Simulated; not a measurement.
C4H5FOSi at 3 levels of theory: results, times and hardware

C4H5FOSi (SMILES Fc1occc1[SiH3]) has 12 atoms, and is taken here as neutral and with spin multiplicity 1. A run at the CCSD(T)/def2-SVP level (127 basis functions) took 33 s, on 2 threads of an Arm Neoverse V2. Every run below took under a minute.

Neighbour distances include: Si–C 1.86 Å, C–F 1.31 Å, C–O 1.33 to 1.37 Å, C–C 1.36 to 1.45 Å. Single points, computed with an electronic-structure code. Each one ran with 2 threads of an Arm Neoverse V2.

Method   Basis                       Energy (hartree)  Correlation energy (hartree)  Wall time  Notes
MP2      def2-TZVPP (298 functions)  −618.94559        −1.22689                      14 s       11 frozen orbitals
CCSD(T)  def2-SVP (127 functions)    −618.28937        −1.05852                      33 s       11 frozen orbitals

No cost ratio is given, since the runs differ in settings.

Another geometry was used too. Neighbour distances include: Si–C 1.87 Å, C–F 1.33 Å, C–O 1.34 to 1.35 Å, C–C 1.36 to 1.43 Å. Single point, computed with an electronic-structure code. Settings: def2-SVP (127 functions); no search from other starts. r²SCAN-D4 took 3.3 s on 2 threads of an Arm Neoverse V2. Result: energy −619.42132 hartree, HOMO–LUMO gap 5.09 eV.

The CCSD(T)/def2-SVP run was launched with:
    dft run input.yaml --threads 2 --pin off --max-ram 5220MiB --events-out events.jsonl --progress --plain --runs-dir runs

Times are wall-clock times, each measured once on a host shared with other jobs, which makes it rough. The program was a development build of December 2026, and later builds may differ in speed. Unless noted, its times include a search for a lower state from other starts. The results hold for the settings shown, and need not be converged.
